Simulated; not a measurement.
# CClO at 11 levels of theory: results, times and hardware

CClO (SMILES [C-]#[O+].[Cl-]) has 3 atoms, and is taken here with a charge of −1 and with spin multiplicity 1. A run at the CCSD(T)/def2-TZVPPD level (128 basis functions) needed 6.5 s, on 2 threads of an Intel Xeon Platinum 8375C (Ice Lake).

Neighbour distances: C–O 1.13 Å. No bond of normal length joins Cl and CO, which come within 2.88 Å. Single points, run with an electronic-structure code. Hardware for each run: 2 threads of an Intel Xeon Platinum 8375C (Ice Lake).

| Method | Basis | Energy (hartree) | Correlation energy (hartree) | HOMO–LUMO gap (eV) | Wall time | Notes |
| --- | --- | --- | --- | --- | --- | --- |
| BLYP-D4 | def2-TZVPPD (128 functions) | −573.64216 | – | – | 1.1 s |  |
| PBE-D4 | def2-TZVPPD (128 functions) | −573.33881 | – | – | 1.2 s |  |
| B97M-V | def2-TZVPPD (128 functions) | −573.51036 | – | – | 3.1 s |  |
| r²SCAN-D4 | def2-TZVPPD (128 functions) | −573.55812 | – | – | 1.7 s |  |
| HF | STO-3G (19 functions) | −565.71395 | – | – | 0.20 s |  |
| HSE06-D4 | def2-TZVPPD (128 functions) | −573.35559 | – | – | 2.0 s |  |
| PBE0-D4 | def2-TZVPPD (128 functions) | −573.36872 | – | 5.35 | 1.6 s |  |
| ωB97M-V | def2-TZVPPD (128 functions) | −573.60450 | – | – | 2.9 s |  |
| B2PLYP | def2-TZVPPD (128 functions) | −573.44815 | – | – | 2.2 s | 7 frozen orbitals |
| MP2 | def2-QZVPPD (208 functions) | −572.97550 | −0.60800 | – | 6.5 s | 7 frozen orbitals |
| CCSD(T) | def2-TZVPPD (128 functions) | −572.95790 | −0.60701 | – | 6.5 s | 7 frozen orbitals |

On like hardware and at like settings, ωB97M-V/def2-TZVPPD took about 2.4 times as long as PBE-D4/def2-TZVPPD, B2PLYP/def2-TZVPPD about 1.8 times and CCSD(T)/def2-TZVPPD about 5.4 times. No ratio to PBE-D4/def2-TZVPPD is drawn for MP2/def2-QZVPPD, since the runs differ in settings.

Neighbour distances at the start: C–O 1.16 Å. No bond of normal length joins Cl and CO, which come within 2.74 Å. Geometry optimisations, run with an electronic-structure code. Settings: def2-TZVPD (123 functions).

| Method | Energy (hartree) | Correlation energy (hartree) | Wall time | Hardware |
| --- | --- | --- | --- | --- |
| PBE0-D4 | −573.36871 | – | 25 s | 1 thread, Arm Neoverse N1 |
| MP2 | −572.91055 | −0.55849 | 1.9 min | 1 thread, Intel Xeon at 2.5 GHz (Skylake/Cascade Lake) |

No ratio is drawn from the two times, since the runs differ in hardware. A busy host probably lengthened the run of MP2.

The CCSD(T)/def2-TZVPPD run was launched with `dft run in.yaml --threads 2 --pin off --events-out ev --progress --plain --max-ram 5222MiB`.

Each time is the wall time of a single run on a shared host, where other jobs can slow it. The times of the program are those of a development build of December 2026. Unless noted, its times include a search for a lower state from other starts. Results belong to these settings; their convergence is not shown here.
